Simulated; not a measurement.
# GeSiH5O: results and run times by method

GeSiH5O has 8 atoms, and is taken here as neutral and with spin multiplicity 2. A run at the CCSD(T)/def2-SVP level (89 basis functions) needed 13 s, on 2 threads of an Intel Xeon Platinum 8259CL (Cascade Lake).

Neighbour distances: Ge–O 1.78 Å, Si–O 1.66 Å, Ge–H 1.53 to 1.54 Å, Si–H 1.50 Å. Single points, run with an electronic-structure code. Settings: def2-SVP (89 functions); unrestricted. Each one ran with 1 thread of an Arm Neoverse V2.

| Method | Energy (hartree) | Correlation energy (hartree) | Wall time | Notes |
| --- | --- | --- | --- | --- |
| PBE | −2443.74033 | – | 3.3 s |  |
| r²SCAN | −2444.23070 | – | 8.7 s |  |
| HF | −2441.66580 | – | 1.6 s |  |
| B3LYP | −2444.36929 | – | 4.8 s |  |
| MP2 | −2442.16776 | −0.50196 | 1.9 s | 15 frozen orbitals |

No ratio to PBE is drawn for r²SCAN, B3LYP or MP2, because of searches for a lower state.

Another geometry was used too. Neighbour distances: Ge–O 1.78 Å, Si–O 1.66 Å, Ge–H 1.53 to 1.54 Å, Si–H 1.50 to 1.51 Å. Single point, computed with an electronic-structure code. Settings: def2-SVP (89 functions); unrestricted. CCSD(T) (15 frozen orbitals) took 13 s on 2 threads of an Intel Xeon Platinum 8259CL (Cascade Lake). Result: energy −2442.21038 hartree, correlation energy −0.54473 hartree.

The CCSD(T) run was launched with `dft run input.yaml --threads 2 --pin off --max-ram 4350MiB --events-out events.jsonl --progress --plain --runs-dir runs`.

Each time is the wall time of a single run on a shared host, where other jobs can slow it. The program was a development build of December 2026, and later builds may differ in speed. Unless noted, its times include a search for a lower state from other starts. The results hold for the settings shown, and need not be converged.
